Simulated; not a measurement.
# Timings for C6H9BO6: LDA, CCSD(T) and more

C6H9BO6 (SMILES CC(=O)OB(OC(C)=O)OC(C)=O) has 22 atoms, and is taken here as neutral and with spin multiplicity 1. A run at the CCSD(T)/def2-TZVPP level (529 basis functions) finished in 2.3 min, on one NVIDIA H100 GPU and 4 threads of an AMD EPYC 7R13 (Zen 3). Every run below took under five minutes.

Neighbour distances: C–O 1.19 to 1.37 Å, B–O 1.37 Å, C–C 1.49 Å, C–H 1.09 Å. Single points, computed with an electronic-structure code. Hardware for each run: one NVIDIA H100 GPU and 4 threads of an AMD EPYC 7R13 (Zen 3).

| Method | Basis | Energy (hartree) | Correlation energy (hartree) | HOMO–LUMO gap (eV) | Dipole (D) | Wall time | Notes |
| --- | --- | --- | --- | --- | --- | --- | --- |
| LDA | def2-TZVPP (529 functions) | −705.12327 | – | 4.53 | – | 3.8 s |  |
| revPBE-D4 | def2-TZVPP (529 functions) | −710.57180 | – | 4.68 | – | 2.5 s |  |
| B97M-V | def2-TZVPP (529 functions) | −710.62631 | – | 5.57 | – | 3.7 s |  |
| r²SCAN-D4 | def2-TZVPP (529 functions) | −710.37674 | – | 5.29 | 4.39 | 3.7 s | also forces |
| HF | def2-TZVP (457 functions) | −706.81522 | – | – | 4.93 | 2.9 s | also forces |
| CAM-B3LYP-D4 | def2-TZVPP (529 functions) | −710.47577 | – | 10.10 | – | 3.6 s |  |
| HSE06-D4 | def2-TZVPP (529 functions) | −709.92377 | – | 6.64 | – | 3.8 s |  |
| PBE0-D4 | def2-TZVPP (529 functions) | −709.95930 | – | 7.43 | – | 3.5 s |  |
| B2PLYP | def2-TZVPP (529 functions) | −710.22234 | – | – | – | 6.0 s | 13 frozen orbitals |
| MP2 | def2-QZVPP (1011 functions) | −709.45931 | −2.60884 | – | – | 8.5 s | 13 frozen orbitals |
| RPA@PBE | def2-TZVPP (529 functions) | −710.44129 | −3.77989 | – | – | 7.0 s | 13 frozen orbitals |
| CCSD(T) | def2-TZVPP (529 functions) | −709.39270 | −2.57424 | – | – | 2.3 min | 13 frozen orbitals |

No ratio to LDA/def2-TZVPP is drawn for the higher levels, because of different settings or a GPU on a shared host.

The CCSD(T)/def2-TZVPP run was launched with `dft run in.yaml --threads 4 --pin off --events-out ev --progress --plain --max-ram 46080MiB --backend cuda --devices 0, --max-vram 37GiB`.

Times are wall-clock times, each measured once on a shared host, where other jobs can slow it. Other jobs may have used the GPU too. The program was a development build of December 2026, and later builds may differ in speed. Unless noted, its times include a search for a lower state from other starts. The results hold for the settings shown, and need not be converged.
